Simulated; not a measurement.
# How long does CCSD(T) take for Mg2Se2?

Mg2Se2 has 4 atoms, and is taken here with a charge of −1 and with spin multiplicity 2. A run at the CCSD(T)/def2-SVPD level (124 basis functions) needed 1.8 min, on 4 threads of an Arm Neoverse V1, building on an earlier run. Every run below took under five minutes.

Neighbour distances: Se–Se 2.46 Å, Mg–Se 2.69 Å. Single points, run with an electronic-structure code. Settings: unrestricted; no search from other starts; started from an earlier run. Each run used 4 threads of an Arm Neoverse V1.

| Method | Basis | Energy (hartree) | Correlation energy (hartree) | Wall time | Notes |
| --- | --- | --- | --- | --- | --- |
| LDA | def2-TZVPD (184 functions) | −5194.69452 | – | 2.1 s |  |
| PBE-D4 | def2-TZVPD (184 functions) | −5202.44955 | – | 4.4 s | also forces |
| r²SCAN-D4 | def2-TZVPD (184 functions) | −5203.33014 | – | 13 s |  |
| PBE0-D4 | def2-TZVPD (184 functions) | −5202.63230 | – | 9.0 s |  |
| PBE-QIDH | def2-TZVPD (184 functions) | −5201.91807 | – | 15 s | 20 frozen orbitals |
| CCSD(T) | def2-SVPD (124 functions) | −5198.87513 | −0.58392 | 1.8 min | 20 frozen orbitals |

No ratio to PBE-D4/def2-TZVPD is drawn for the higher levels, since the runs differ in settings. ⟨S²⟩ of the unrestricted determinant reaches 1.08, against 0.75 for a pure spin state. The T1 diagnostic reaches 0.051, so coupled cluster is less dependable here than usual.

The CCSD(T)/def2-SVPD run was launched with `dft run in.yaml --threads 4 --pin off --events-out ev --progress --plain --max-ram 3916MiB`.

Each time is the wall time of a single run on a host shared with other jobs, which makes it rough. The program was a development build of December 2026, and later builds may differ in speed. Results belong to these settings; their convergence is not shown here.
